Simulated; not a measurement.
# The cost of calculations on AlSiPH7

AlSiPH7 has 10 atoms, and is taken here as neutral and with spin multiplicity 2. A run at the r²SCAN-D4/def2-SVP level (89 basis functions) took 4.2 s, on 2 threads of an Intel Xeon Platinum 8259CL (Cascade Lake).

Neighbour distances include: Si–P 2.25 Å, Al–Si 2.58 Å, P–H 1.39 Å, Si–H 1.47 Å. Single points, computed with an electronic-structure code. Settings: unrestricted. Each run used 2 threads of an Intel Xeon Platinum 8259CL (Cascade Lake).
- r²SCAN-D4 (def2-SVP, 89 functions; no search from other starts): 4.2 s; energy −877.04071 hartree
- HF (STO-3G, 34 functions): 0.47 s; energy −865.51048 hartree

No cost ratio is given, since the runs differ in settings.

The r²SCAN-D4/def2-SVP run was launched with `dft run input.yaml --threads 2 --pin off --max-ram 4350MiB --events-out events.jsonl --progress --plain --runs-dir runs`.

Each time is the wall time of a single run on a shared host, where other jobs can slow it. The program was a development build of December 2026, and later builds may differ in speed. Unless noted, its times include a search for a lower state from other starts. Results belong to these settings; their convergence is not shown here.
